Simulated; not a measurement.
Timings for C8H5: PBE, CCSD(T) and more

C8H5 has 13 atoms, and is taken here with a charge of +1 and with spin multiplicity 1. A run at the CCSD(T)/def2-SVP level (137 basis functions) took 23 s, on 4 threads of an Arm Neoverse V1, building on an earlier run. Every run below took under a minute.

Neighbour distances: C–C 1.26 to 1.55 Å, C–H 1.09 Å. Single points, computed with an electronic-structure code. Settings: no search from other starts; started from an earlier run. Hardware for each run: 4 threads of an Arm Neoverse V1.

Method      Basis                      Energy (hartree)  Correlation energy (hartree)  HOMO–LUMO gap (eV)  Wall time  Notes
BLYP-D4     def2-TZVP (278 functions)  −307.41626        –                             2.63                3.3 s
PBE-D4      def2-TZVP (278 functions)  −307.12484        –                             2.67                3.5 s      also forces
r²SCAN-D4   def2-TZVP (278 functions)  −307.32560        –                             3.03                5.5 s
HSE06-D4    def2-TZVP (278 functions)  −307.11857        –                             3.86                4.5 s
PBE0-D4     def2-TZVP (278 functions)  −307.13586        –                             4.63                5.5 s
r²SCANh-D4  def2-TZVP (278 functions)  −307.30675        –                             3.76                7.0 s
MP2         def2-TZVP (278 functions)  −306.70584        −1.20428                      –                   7.0 s      8 frozen orbitals
CCSD(T)     def2-SVP (137 functions)   −306.26525        −1.10296                      –                   23 s       8 frozen orbitals

No ratio to PBE-D4/def2-TZVP is drawn for the higher levels, since the runs differ in settings.

The CCSD(T)/def2-SVP run was launched with:
    dft run in.yaml --threads 4 --pin off --events-out ev --progress --plain --max-ram 4787MiB

Times are wall-clock times, each measured once on a shared host, where other jobs can slow it. The times of the program are those of a development build of December 2026. The results hold for the settings shown, and need not be converged.
